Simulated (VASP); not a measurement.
# How long does r²SCAN take for TbSe?

The system is a crystal of composition TbSe. A run at the r²SCAN level (2 atoms, 5×5×5 k mesh) needed 5.7 min in VASP, with 1 MPI rank on an Intel Xeon. Every run below took under ten minutes.

Cell: 2 atoms, space group F-43m, edges of 4.486 Å, angles of 60°, 31.91 Å³ per atom. Single points with populations, computed with VASP 6.6.1. Settings: a 5×5×5 k mesh; spin-polarised. Hardware for each run: 1 MPI rank on an Intel Xeon.

| Method | Basis | Gap (eV) | Pressure (GPa) | Net moment (μB) | Wall time | Notes |
| --- | --- | --- | --- | --- | --- | --- |
| PBE+U | PAW (Se, Tb), 600 eV | none | 4.3 | 6.44 | 88 s | U = 6 eV on Tb; also fields on a grid |
| r²SCAN | PAW (Se, Tb), 800 eV | none | 3.3 | 6.50 | 5.7 min |  |

No ratio is drawn from the two times, since the runs differ in settings. The time of r²SCAN includes a first step with PBE, which took 82 s.

Each step of the r²SCAN run was launched with `mpirun -np 1 vasp_std > vasp.out`.

Times are wall-clock times, each measured once on a host shared with other jobs, which makes it rough. Some runs may not have reached the lowest state. The results hold for the settings shown, and need not be converged.
